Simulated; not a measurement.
How long does RPA@PBE take for Ti2S?

Ti2S has 3 atoms, and is taken here with a charge of +1 and with spin multiplicity 4, which need not be its ground state. A run at the RPA@PBE/def2-TZVP level (127 basis functions) took 3.9 s, on 4 threads of an Arm Neoverse V2, building on an earlier run.

Neighbour distances: Ti–Ti 2.38 Å, Ti–S 2.20 to 2.29 Å. Single points, run with an electronic-structure code. Settings: def2-TZVP (127 functions); unrestricted; started from an earlier run. Each run used 4 threads of an Arm Neoverse V2.

Method     Energy (hartree)  Correlation energy (hartree)  Wall time  Notes
LDA        −2091.45003       –                             1.4 s      no search from other starts
PBE-D4     −2096.27779       –                             3.2 s      no search from other starts
r²SCAN-D4  −2096.78135       –                             19 s       no search from other starts
HF         −2094.18067       –                             4.4 s      no search from other starts
HSE06-D4   −2096.29137       –                             7.5 s      no search from other starts
LC-ωPBE    −2096.34720       –                             13 s       no search from other starts
PBE0-D4    −2096.31396       –                             17 s
B2PLYP     −2096.34691       –                             21 s       15 frozen orbitals; no search from other starts
MP2        −2094.87901       −0.69834                      4.7 s      15 frozen orbitals; no search from other starts
RPA@PBE    −2095.33312       −1.41721                      3.9 s      15 frozen orbitals; no search from other starts

No ratio to PBE-D4 is drawn for the higher levels, because of different settings or a start from an earlier run. ⟨S²⟩ of the unrestricted determinant reaches 4.68, against 3.75 for a pure spin state.

The RPA@PBE run was launched with:
    dft run in.yaml --threads 4 --pin off --events-out ev --progress --plain --max-ram 3916MiB

Times are wall-clock times, each measured once on a host shared with other jobs, which makes it rough. The program was a development build of December 2026, and later builds may differ in speed. Unless noted, its times include a search for a lower state from other starts. The results hold for the settings shown, and need not be converged.
